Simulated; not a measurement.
# Si2H6SO: results and run times by method

Si2H6SO has 10 atoms, and is taken here with a charge of +1 and with spin multiplicity 2. A run at the PBE0/def2-TZVPD level (226 basis functions) took 40 s, on 1 thread of an Intel Xeon Platinum 8488C (Sapphire Rapids).

Neighbour distances: Si–S 2.13 Å, Si–O 1.63 to 1.64 Å, S–H 1.34 Å, Si–H 1.48 to 1.49 Å. Single point with forces, computed with an electronic-structure code. Settings: 6-31++G** (120 functions); unrestricted. HSE06-D3(BJ) took 32 s on 2 threads of an Intel Xeon Platinum 8559C (Emerald Rapids). Result: energy −1055.20612 hartree.

Another geometry was used too. Neighbour distances: Si–S 2.16 Å, Si–O 1.65 to 1.66 Å, S–H 1.35 Å, Si–H 1.48 to 1.49 Å. Single point, computed with an electronic-structure code. Settings: def2-TZVPD (226 functions); unrestricted. PBE0 took 40 s on 1 thread of an Intel Xeon Platinum 8488C (Sapphire Rapids). Result: energy −1055.35152 hartree.

The PBE0/def2-TZVPD run was launched with `dft run input.yaml --threads 1 --pin off --max-ram 2610MiB --events-out events.jsonl --progress --plain --runs-dir runs`.

Times are wall-clock times, each measured once on a shared host, where other jobs can slow it. The program was a development build of December 2026, and later builds may differ in speed. Unless noted, its times include a search for a lower state from other starts. The results hold for the settings shown, and need not be converged.
